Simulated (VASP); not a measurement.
# The cost of calculations on CeZn

The system is a crystal of composition CeZn. A run at the HSE06 level (2 atoms, 4×4×4 k mesh) took 67 min in VASP, with 1 MPI rank on an Intel Xeon.

Cell: 2 atoms, space group Pm-3m, edges of 3.700 Å, angles of 90°, 25.33 Å³ per atom. Single points with populations, run with VASP 6.6.1. Settings: spin-polarised.
- PBE (plane waves to 520 eV with PAW (Ce, Zn); 7×7×7 mesh): 39 s with 1 MPI rank on an AMD EPYC 9R45 (Zen 5); no gap, pressure −2.3 GPa, net moment 0.94 μB
- r²SCAN (plane waves to 800 eV with PAW (Ce, Zn); 4×4×4 mesh): 3.4 min with 1 MPI rank on an Intel Xeon Platinum 8488C (Sapphire Rapids); no gap, pressure −3.5 GPa, net moment 1.01 μB
- HSE06 (plane waves to 400 eV with PAW (Ce, Zn); 4×4×4 mesh): 67 min with 1 MPI rank on an Intel Xeon; no gap, pressure −1.1 GPa, net moment 0.99 μB

No ratio to PBE is drawn for r²SCAN or HSE06, since the runs differ in hardware and settings. The times of r²SCAN and HSE06 include a first step with PBE, which took 28 s and 18 s.

Each step of the HSE06 run was launched with `mpirun -np 1 vasp_std > vasp.out`.

Times are wall-clock times, each measured once on a host shared with other jobs, which makes it rough. Some runs may not have reached the lowest state. Results belong to these settings; their convergence is not shown here.
